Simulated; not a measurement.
# The cost of calculations on Ga27As27O

The system is a supercell of composition Ga27As27O with a charge of −2 per cell. A run at the HSE06 level (55 atoms, 1×1×1 shifted k mesh) took 45 s, on one NVIDIA H100 GPU and 2 threads of an AMD EPYC 7R13 (Zen 3). Every run below took under a minute.

Cell: 55 atoms, edges of 12.017 Å, angles of 60°, 22.31 Å³ per atom. Single points with forces, computed with an electronic-structure code. Settings: no spin polarisation. Hardware for each run: one NVIDIA H100 GPU and 2 threads of an AMD EPYC 7R13 (Zen 3).
- PBE (plane waves to 420 eV with PAW (an earlier set); 2×2×2 shifted mesh): 10 s; gap 1.13 eV, largest force 0.189 eV/Å
- r²SCAN (plane waves to 500 eV with PAW (an earlier set); 1×1×1 shifted mesh): 14 s; gap 1.49 eV, largest force 0.281 eV/Å
- HSE06 (plane waves to 420 eV with PAW (an earlier set); 1×1×1 shifted mesh): 45 s; gap 1.97 eV, largest force 0.323 eV/Å

No ratio to PBE is drawn for r²SCAN or HSE06, since the runs differ in settings. At one k point in this cell, the results of HSE06 may be off.

Each time is the wall time of a single run on a shared host, where other jobs can slow it. Other jobs may have used the GPU too. The program was a development build of December 2026, and later builds may differ in speed. Gaps lie between the cell's highest filled and lowest empty level on the k mesh. Results belong to these settings; their convergence is not shown here.
